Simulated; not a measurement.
# What PBE and HSE06 cost for Li5NbO5

The system is a crystal of composition Li5NbO5. A run at the HSE06 level (11 atoms, 4×4×4 k mesh) took 46 s, on one NVIDIA H100 GPU and 2 threads of an AMD EPYC 7R13 (Zen 3). Every run below took under five minutes.

Cell: 11 atoms, space group C2/m, edges of 5.235, 5.235 and 5.787 Å, angles of 107.3°, 107.3° and 45°, 9.66 Å³ per atom. Single points with forces, stress and bands on a path, computed with an electronic-structure code. Settings: no spin polarisation. Each one ran with one NVIDIA H100 GPU and 2 threads of an AMD EPYC 7R13 (Zen 3).
- PBE (plane waves to 420 eV with PAW; 8×8×6 mesh): 3.2 s; gap 3.20 eV, pressure 3.2 GPa, largest force 0.207 eV/Å
- r²SCAN (plane waves to 500 eV with PAW; 8×8×6 mesh): 4.5 s; gap 3.61 eV, pressure 0.0 GPa, largest force 0.001 eV/Å
- HSE06 (plane waves to 420 eV with PAW; 4×4×4 mesh; also fields on a grid): 46 s; gap 4.66 eV, pressure −1.8 GPa, largest force 0.347 eV/Å
- PBE0 (plane waves to 420 eV with PAW; 4×4×4 mesh): 61 s; gap 5.42 eV, pressure −1.8 GPa, largest force 0.350 eV/Å

No ratio to PBE is drawn for r²SCAN, HSE06 or PBE0, since the runs differ in settings.

Starting cell: 11 atoms, space group C2/m, edges of 5.291, 5.291 and 5.836 Å, angles of 107.4°, 107.4° and 44.8°, 9.91 Å³ per atom. Relaxations of cell and atoms, run with an electronic-structure code. Settings: a 6×6×4 k mesh; no spin polarisation. Each one ran with one NVIDIA H100 GPU and 2 threads of an AMD EPYC 7R13 (Zen 3).
- PBEsol (plane waves to 420 eV with PAW): 12 s; relaxed volume 9.61 Å³/atom, gap 3.19 eV
- r²SCAN (plane waves to 500 eV with PAW): 12 s; relaxed volume 9.66 Å³/atom, gap 3.64 eV

No ratio is drawn from the two times, since the runs differ in settings.

Each time is the wall time of a single run on a host shared with other jobs, which makes it rough. Other jobs may have used the GPU too. The times of the program are those of a development build of December 2026. Gaps are read on the k mesh, which can miss the band edges. The results hold for the settings shown, and need not be converged.
